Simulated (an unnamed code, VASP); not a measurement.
# TlSi15: results and run times by method

The system is a supercell of composition TlSi15. A run at the HSE06 level (16 atoms, 2×2×2 k mesh) needed 18 min in VASP, on one NVIDIA H100 GPU and 4 MPI ranks on an AMD EPYC 7R13 (Zen 3).

Cell: 16 atoms, edges of 7.694 Å, angles of 60°, 20.13 Å³ per atom. Single point with forces, stress and populations, run with VASP 6.6.1. Settings: plane waves to 400 eV with PAW (Si, Tl_d); a 2×2×2 k mesh; spin-polarised. HSE06 (PRECFOCK = Fast) took 18 min on one NVIDIA H100 GPU and 4 MPI ranks on an AMD EPYC 7R13 (Zen 3). Result: no gap, pressure 3.9 GPa, largest force 0.027 eV/Å, net moment 0.25 μB.

The time of HSE06 includes a first step with PBE, which took 3.8 min. A busy host probably lengthened the run of HSE06.

Another structure of this composition, at the start: 16 atoms, edges of 7.736 Å, angles of 60°, 20.46 Å³ per atom. Relaxation of the atoms, run with the unnamed code. Further output: populations and fields on a grid. Settings: plane waves to 420 eV with PAW; a 2×2×2 k mesh; spin-polarised; PBE. Result: no gap, net moment 0.25 μB.

Each step of the HSE06 run was launched with `mpirun -np 4 vasp_std > vasp.out`.

Times are wall-clock times, each measured once on a host shared with other jobs, which makes it rough. Other jobs may have used the GPU too. The unnamed code was a development build of December 2026. The 2×2×2 mesh is coarse, and a denser one would cost more. Results belong to these settings; their convergence is not shown here.
